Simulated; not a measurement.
How long does CCSD(T) take for CH6ClSbSi?

CH6ClSbSi (SMILES ClC[SiH2][SbH2]) has 10 atoms, and is taken here as neutral and with spin multiplicity 1. A run at the CCSD(T)/def2-TZVPP level (249 basis functions) took 3.9 min, on 4 threads of an Arm Neoverse V1. Every run below took under five minutes.

Neighbour distances include: Si–Sb 2.57 Å, C–Cl 1.78 Å, Si–C 1.89 Å, Sb–H 1.71 Å. Single points, computed with an electronic-structure code. Settings: core potential. Hardware for each run: 4 threads of an Arm Neoverse V1.

Method     Basis                       Energy (hartree)  Correlation energy (hartree)  HOMO–LUMO gap (eV)  Dipole (D)  Wall time  Notes
PBE-D4     def2-TZVPP (249 functions)  −1031.29975       –                             5.15                1.38        3.1 s      also forces
r²SCAN-D4  def2-TZVPP (249 functions)  −1031.70802       –                             5.64                1.49        6.5 s      also forces
B3LYP-D4   def2-TZVPP (249 functions)  −1031.83513       –                             6.47                1.49        6.5 s      also forces
PBE0-D4    def2-TZVPP (249 functions)  −1031.38577       –                             6.87                –           4.1 s
ωB97X-V    def2-TZVPP (249 functions)  −1031.55220       –                             10.86               –           11 s
B2PLYP     def2-TZVPP (249 functions)  −1031.19027       –                             –                   –           7.0 s      15 frozen orbitals
MP2        def2-QZVPP (459 functions)  −1030.23857       −1.12813                      –                   –           28 s       15 frozen orbitals
CCSD(T)    def2-TZVPP (249 functions)  −1030.01166       −0.92654                      –                   –           3.9 min    15 frozen orbitals

With matching settings and hardware, r²SCAN-D4/def2-TZVPP took about 2.1 times as long as PBE-D4/def2-TZVPP, and B3LYP-D4/def2-TZVPP about 2.1 times. No ratio to PBE-D4/def2-TZVPP is drawn for the other higher levels, since the runs differ in settings.

The CCSD(T)/def2-TZVPP run was launched with:
    dft run in.yaml --threads 4 --pin off --events-out ev --progress --plain --max-ram 10444MiB

Times are wall-clock times, each measured once on a shared host, where other jobs can slow it. The times of the program are those of a development build of December 2026. Unless noted, its times include a search for a lower state from other starts. The results hold for the settings shown, and need not be converged.
